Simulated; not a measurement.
The cost of calculations on Si2H3SeCl

Si2H3SeCl (SMILES [SiH2][Si](Cl)=[SeH+]) has 7 atoms, and is taken here with a charge of +1 and with spin multiplicity 2. A run at the CCSD(T)/def2-SVP level (101 basis functions) took 14 s, on 2 threads of an Intel Xeon 6975P-C (Granite Rapids). Every run below took under a minute.

Neighbour distances include: Si–Se 2.21 Å, Si–Cl 2.00 Å, Si–Si 2.27 Å, Se–H 1.48 Å. Single points, computed with an electronic-structure code. Settings: unrestricted. Each one ran with 2 threads of an Intel Xeon 6975P-C (Granite Rapids).

Method   Basis                       Energy (hartree)  Correlation energy (hartree)  Wall time  Notes
MP2      def2-TZVPP (216 functions)  −3439.41946       −0.65547                      6.6 s      24 frozen orbitals
CCSD(T)  def2-SVP (101 functions)    −3438.68572       −0.58985                      14 s       24 frozen orbitals

No cost ratio is given, since the runs differ in settings.

Another geometry was used too. Neighbour distances include: Si–Se 2.27 Å, Si–Cl 1.99 Å, Si–Si 2.28 Å, Se–H 1.44 Å. Single point, computed with an electronic-structure code. Settings: def2-SVP (101 functions); unrestricted; no search from other starts. r²SCAN-D4 took 1.8 s on 2 threads of an Intel Xeon 6975P-C (Granite Rapids). Result: energy −3441.57765 hartree.

The CCSD(T)/def2-SVP run was launched with:
    dft run input.yaml --threads 2 --pin off --max-ram 4350MiB --events-out events.jsonl --progress --plain --runs-dir runs

Each time is the wall time of a single run on a shared host, where other jobs can slow it. The times of the program are those of a development build of December 2026. Unless noted, its times include a search for a lower state from other starts. Results belong to these settings; their convergence is not shown here.
